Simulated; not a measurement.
# What PBE and PBE0 cost for Si2Se2

Si2Se2 has 4 atoms, and is taken here as neutral and with spin multiplicity 3, which need not be its ground state. A run at the PBE0-D4/def2-TZVP level (170 basis functions) finished in 15 s, on 4 threads of an Arm Neoverse N1. Every run below took under a minute.

Neighbour distances: Si–Se 2.31 Å. Single points, run with an electronic-structure code. Settings: def2-TZVP (170 functions); unrestricted; no search from other starts. Hardware for each run: 4 threads of an Arm Neoverse N1.
- PBE-D4 (started from an earlier run): 6.0 s; energy −5381.14030 hartree
- r²SCAN-D4 (started from an earlier run): 15 s; energy −5382.06225 hartree
- PBE0-D4: 15 s; energy −5381.32952 hartree

No ratio to PBE-D4 is drawn for r²SCAN-D4 or PBE0-D4, because of different settings or a start from an earlier run.

The PBE0-D4 run was launched with `dft run in.yaml --threads 4 --pin off --events-out ev --progress --plain --max-ram 4787MiB`.

Times are wall-clock times, each measured once on a shared host, where other jobs can slow it. The times of the program are those of a development build of December 2026. The results hold for the settings shown, and need not be converged.
